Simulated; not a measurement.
# Timings for C3H10N2Si2: HF and r²SCAN

C3H10N2Si2 (SMILES CN[SiH2]C([SiH3])C#N) has 17 atoms, and is taken here as neutral and with spin multiplicity 1. A run at the r²SCAN-D4/def2-SVP level (156 basis functions) needed 3.6 s, on 2 threads of an Intel Xeon at 2.7 GHz. Every run below took under ten seconds.

Neighbour distances include: Si–N 1.71 Å, Si–C 1.92 Å, C–N 1.15 to 1.45 Å, C–C 1.42 Å. Single points, computed with an electronic-structure code. Each one ran with 2 threads of an Intel Xeon at 2.7 GHz.

| Method | Basis | Energy (hartree) | Wall time | Notes |
| --- | --- | --- | --- | --- |
| r²SCAN-D4 | def2-SVP (156 functions) | −808.28207 | 3.6 s | no search from other starts |
| HF | STO-3G (53 functions) | −796.74640 | 0.70 s |  |

No cost ratio is given, since the runs differ in settings.

The r²SCAN-D4/def2-SVP run was launched with `dft run input.yaml --threads 2 --pin off --max-ram 5220MiB --events-out events.jsonl --progress --plain --runs-dir runs`.

Times are wall-clock times, each measured once on a host shared with other jobs, which makes it rough. The times of the program are those of a development build of December 2026. Unless noted, its times include a search for a lower state from other starts. The results hold for the settings shown, and need not be converged.
